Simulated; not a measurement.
# C4H10O2Sn: results and run times by method

C4H10O2Sn has 17 atoms, and is taken here as neutral and with spin multiplicity 1. A run at the CCSD(T)/def2-SVP level (160 basis functions) took 7.5 s, on one NVIDIA H100 GPU and 2 threads of an AMD EPYC 7R13 (Zen 3), building on an earlier run. Every run below took under ten seconds.

Neighbour distances include: Sn–O 2.13 Å, Sn–C 2.16 to 2.17 Å, C–O 1.24 to 1.32 Å, C–C 1.51 Å. Single points, run with an electronic-structure code. Settings: no search from other starts.

| Method | Basis | Energy (hartree) | Correlation energy (hartree) | HOMO–LUMO gap (eV) | Dipole (D) | Wall time | Hardware | Notes |
| --- | --- | --- | --- | --- | --- | --- | --- | --- |
| LDA | def2-TZVP (296 functions) | −520.45415 | – | 5.15 | – | 4.6 s | 1 × NVIDIA H100 + 2 threads, AMD EPYC 7R13 (Zen 3) | core potential; started from an earlier run |
| PBE-D4 | def2-TZVP (296 functions) | −522.99454 | – | 5.23 | – | 6.0 s | 1 × NVIDIA H100 + 2 threads, AMD EPYC 7R13 (Zen 3) | core potential; started from an earlier run |
| B97M-V | def2-TZVP (296 functions) | −523.32103 | – | 5.91 | – | 8.0 s | 1 × NVIDIA H100 + 2 threads, AMD EPYC 7R13 (Zen 3) | core potential; started from an earlier run |
| r²SCAN-D4 | def2-TZVP (296 functions) | −523.27566 | – | 5.88 | – | 6.5 s | 1 × NVIDIA H100 + 2 threads, AMD EPYC 7R13 (Zen 3) | core potential; started from an earlier run |
| HF | STO-3G (67 functions) | −6266.49080 | – | 16.90 | – | 1.1 s | 2 threads, AMD EPYC 7R13 (Zen 3) |  |
| PBE0-D4 | def2-TZVP (296 functions) | −523.01962 | – | 7.64 | 1.51 | 7.0 s | 1 × NVIDIA H100 + 2 threads, AMD EPYC 7R13 (Zen 3) | core potential; started from an earlier run; also forces |
| r²SCAN0-D4 | def2-TZVP (296 functions) | −523.20416 | – | 8.08 | – | 8.0 s | 1 × NVIDIA H100 + 2 threads, AMD EPYC 7R13 (Zen 3) | core potential; started from an earlier run |
| MP2 | def2-TZVP (296 functions) | −521.99037 | −1.45975 | – | – | 4.1 s | 1 × NVIDIA H100 + 2 threads, AMD EPYC 7R13 (Zen 3) | 10 frozen orbitals; core potential; started from an earlier run |
| RPA@PBE | def2-TZVP (296 functions) | −522.72036 | −2.28440 | – | – | 7.5 s | 1 × NVIDIA H100 + 2 threads, AMD EPYC 7R13 (Zen 3) | 10 frozen orbitals; core potential; started from an earlier run |
| CCSD(T) | def2-SVP (160 functions) | −521.31050 | −1.14669 | – | – | 7.5 s | 1 × NVIDIA H100 + 2 threads, AMD EPYC 7R13 (Zen 3) | 10 frozen orbitals; core potential; started from an earlier run |

No ratio to PBE-D4/def2-TZVP is drawn for the higher levels, because of different settings or a start from an earlier run.

The CCSD(T)/def2-SVP run was launched with `dft run in.yaml --threads 2 --pin off --events-out ev --progress --plain --max-ram 32768MiB --backend cuda --devices 0, --max-vram 18GiB`.

Times are wall-clock times, each measured once on a host shared with other jobs, which makes it rough. Other jobs may have used the GPU too. The times of the program are those of a development build of December 2026. The results hold for the settings shown, and need not be converged.
